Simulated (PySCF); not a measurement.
# C4H12Cl2Si2 at 2 levels of theory: results, times and hardware

C4H12Cl2Si2 (SMILES C[Si](C)(Cl)[Si](C)(C)Cl) has 20 atoms, and is taken here as neutral and with spin multiplicity 1. A run at the CAM-B3LYP/def2-SVPD level (278 basis functions) finished in 36 s in PySCF, on 1 thread of an Arm Neoverse V2. Every run below took under five minutes.

Neighbour distances: Si–Cl 2.11 Å, Si–Si 2.34 Å, Si–C 1.87 Å, C–H 1.10 Å. NMR calculation with field gradients, run with PySCF 2.14.0 (with in-house routines). Settings: pcSseg-1 (224 functions); density fitting; continuum solvent, chloroform. ωB97X-D took 59 s on 1 thread of an Arm Neoverse V2. Result: mean C shielding 183.9 ppm, mean H shielding 30.83 ppm, HOMO–LUMO gap 11.01 eV.

The geometry is the same as above. Single point, run with PySCF 2.14.0 (with in-house routines). Settings: def2-SVPD (278 functions); density fitting; continuum solvent, chloroform. CAM-B3LYP took 36 s on 1 thread of an Arm Neoverse V2. Result: energy −1658.57487 hartree, HOMO–LUMO gap 9.56 eV.

Times are wall-clock times, each measured once on a shared host, where other jobs can slow it. The results hold for the settings shown, and need not be converged.
